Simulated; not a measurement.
C2H5NOZn at 11 levels of theory: results, times and hardware

C2H5NOZn (SMILES C[N]([ZnH])C=O) has 10 atoms, and is taken here as neutral and with spin multiplicity 1. A run at the CCSD(T)/def2-TZVPP level (258 basis functions) needed 4.5 min, on 4 threads of an Arm Neoverse V1. Every run below took under five minutes.

Neighbour distances include: Zn–N 1.85 Å, C–O 1.21 Å, C–N 1.35 to 1.46 Å, Zn–H 1.52 Å. Single points, run with an electronic-structure code. Each run used 4 threads of an Arm Neoverse V1.

Method     Basis                       Energy (hartree)  Correlation energy (hartree)  HOMO–LUMO gap (eV)  Dipole (D)  Wall time  Notes
LDA        def2-TZVPP (258 functions)  −1984.07801       –                             3.91                –           1.4 s
revPBE-D4  def2-TZVPP (258 functions)  −1988.52430       –                             4.02                –           2.4 s
B97M-V     def2-TZVPP (258 functions)  −1988.29543       –                             4.47                –           12 s
r²SCAN-D4  def2-TZVPP (258 functions)  −1988.55540       –                             4.66                3.83        6.0 s      also forces
HSE06-D4   def2-TZVPP (258 functions)  −1988.18411       –                             5.51                –           4.1 s
PBE0-D4    def2-TZVPP (258 functions)  −1988.19686       –                             6.27                –           3.8 s
ωB97X-V    def2-TZVPP (258 functions)  −1988.44491       –                             10.32               –           9.5 s
B2PLYP     def2-TZVPP (258 functions)  −1988.23896       –                             –                   –           7.0 s      13 frozen orbitals
MP2        def2-QZVPP (478 functions)  −1987.26851       −1.37491                      –                   –           37 s       13 frozen orbitals
RPA@PBE    def2-TZVPP (258 functions)  −1987.62661       −1.87300                      –                   –           6.5 s      13 frozen orbitals
CCSD(T)    def2-TZVPP (258 functions)  −1987.14910       −1.30692                      –                   –           4.5 min    13 frozen orbitals

With matching settings and hardware, B2PLYP/def2-TZVPP took about 4.8 times as long as LDA/def2-TZVPP, RPA@PBE/def2-TZVPP about 4.5 times and CCSD(T)/def2-TZVPP about 180 times. No ratio to LDA/def2-TZVPP is drawn for r²SCAN-D4/def2-TZVPP or MP2/def2-QZVPP, since the runs differ in settings.

The CCSD(T)/def2-TZVPP run was launched with:
    dft run in.yaml --threads 4 --pin off --events-out ev --progress --plain --max-ram 10444MiB

Each time is the wall time of a single run on a shared host, where other jobs can slow it. The times of the program are those of a development build of December 2026. Unless noted, its times include a search for a lower state from other starts. Results belong to these settings; their convergence is not shown here.
